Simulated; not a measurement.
# Timings for C3H7GeNO: PBE, CCSD(T) and more

C3H7GeNO has 13 atoms, and is taken here as neutral and with spin multiplicity 1. A run at the CCSD(T)/def2-SVP level (137 basis functions) took 14 s, on one NVIDIA H100 GPU and 2 threads of an AMD EPYC 7R13 (Zen 3), building on an earlier run. Every run below took under a minute.

Neighbour distances include: Ge–N 1.85 Å, Ge–C 1.96 Å, C–O 1.19 Å, C–N 1.21 Å. Single points, computed with an electronic-structure code. Settings: no search from other starts.

| Method | Basis | Energy (hartree) | Correlation energy (hartree) | HOMO–LUMO gap (eV) | Wall time | Hardware | Notes |
| --- | --- | --- | --- | --- | --- | --- | --- |
| PBE-D4 | def2-TZVP (245 functions) | −2325.05084 | – | 6.53 | 3.5 s | 2 threads, AMD EPYC 7R13 (Zen 3) | started from an earlier run |
| r²SCAN-D4 | def2-TZVP (245 functions) | −2325.51445 | – | 7.15 | 6.5 s | 2 threads, AMD EPYC 7R13 (Zen 3) | started from an earlier run |
| HF | 6-31G (86 functions) | −2321.94691 | – | 15.08 | 1.1 s | 2 threads, AMD EPYC 7R13 (Zen 3) |  |
| B3LYP-D4 | 6-31G (86 functions) | −2325.19194 | – | 8.31 | 2.2 s | 2 threads, AMD EPYC 7R13 (Zen 3) |  |
| CAM-B3LYP-D4 | def2-TZVP (245 functions) | −2325.66862 | – | 10.82 | 6.5 s | 2 threads, AMD EPYC 7R13 (Zen 3) | started from an earlier run |
| HSE06-D4 | def2-TZVP (245 functions) | −2325.10091 | – | 7.96 | 6.5 s | 2 threads, AMD EPYC 7R13 (Zen 3) | started from an earlier run |
| B2PLYP | def2-TZVP (245 functions) | −2325.08790 | – | – | 11 s | 2 threads, AMD EPYC 7R13 (Zen 3) | 14 frozen orbitals; started from an earlier run |
| MP2 | def2-TZVP (245 functions) | −2323.67199 | −1.16487 | – | 6.5 s | 2 threads, AMD EPYC 7R13 (Zen 3) | 14 frozen orbitals; started from an earlier run |
| RPA@PBE | def2-TZVP (245 functions) | −2324.25694 | −1.83323 | – | 8.5 s | 2 threads, AMD EPYC 7R13 (Zen 3) | 14 frozen orbitals; started from an earlier run |
| CCSD(T) | def2-SVP (137 functions) | −2323.00539 | −1.04994 | – | 14 s | 1 × NVIDIA H100 + 2 threads, AMD EPYC 7R13 (Zen 3) | 14 frozen orbitals; started from an earlier run |

On like hardware and at like settings, B3LYP-D4/6-31G took about 2.0 times as long as HF/6-31G. No ratio to HF/6-31G is drawn for the other higher levels, since the runs differ in hardware or settings.

The CCSD(T)/def2-SVP run was launched with `dft run in.yaml --threads 2 --pin off --events-out ev --progress --plain --max-ram 32768MiB --backend cuda --devices 0, --max-vram 18GiB`.

Each time is the wall time of a single run on a host shared with other jobs, which makes it rough. Other jobs may have used the GPU too. The times of the program are those of a development build of December 2026. The results hold for the settings shown, and need not be converged.
